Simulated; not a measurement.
# Timings for MgBr2: PBE, CCSD(T) and more

MgBr2 has 3 atoms, and is taken here as neutral and with spin multiplicity 5, which need not be its ground state. A run at the CCSD(T)/def2-TZVPP level (128 basis functions) finished in 21 s, on 4 threads of an Arm Neoverse V1, building on an earlier run. Every run below took under five minutes.

Neighbour distances: Mg–Br 3.13 Å. Single points, computed with an electronic-structure code. Settings: unrestricted; no search from other starts. Each one ran with 4 threads of an Arm Neoverse V1.

| Method | Basis | Energy (hartree) | Correlation energy (hartree) | Wall time | Notes |
| --- | --- | --- | --- | --- | --- |
| LDA | def2-TZVP (128 functions) | −5340.10982 | – | 11 s | started from an earlier run |
| PBE-D4 | def2-TZVP (128 functions) | −5347.30374 | – | 8.0 s | started from an earlier run |
| r²SCAN-D4 | def2-TZVP (128 functions) | −5348.14454 | – | 14 s | started from an earlier run |
| HF | 6-31G (67 functions) | −5343.59975 | – | 2.5 s |  |
| BHLYP-D4 | def2-TZVP (128 functions) | −5348.19719 | – | 18 s | started from an earlier run |
| HSE06-D4 | def2-TZVP (128 functions) | −5347.50814 | – | 17 s | started from an earlier run |
| ωB97M-V | def2-TZVP (128 functions) | −5347.88802 | – | 93 s | started from an earlier run |
| B2PLYP | def2-TZVP (128 functions) | −5347.36727 | – | 11 s | 19 frozen orbitals; started from an earlier run |
| MP2 | def2-TZVP (128 functions) | −5344.99590 | −0.66221 | 4.0 s | 19 frozen orbitals; started from an earlier run |
| RPA@PBE | def2-TZVP (128 functions) | −5345.34580 | −1.04970 | 6.0 s | 19 frozen orbitals; started from an earlier run |
| CCSD(T) | def2-TZVPP (128 functions) | −5345.04167 | −0.70798 | 21 s | 19 frozen orbitals; started from an earlier run |

No ratio to PBE-D4/def2-TZVP is drawn for the higher levels, because of different settings or a start from an earlier run.

The CCSD(T)/def2-TZVPP run was launched with `dft run in.yaml --threads 4 --pin off --events-out ev --progress --plain --max-ram 3916MiB`.

Each time is the wall time of a single run on a shared host, where other jobs can slow it. The program was a development build of December 2026, and later builds may differ in speed. The results hold for the settings shown, and need not be converged.
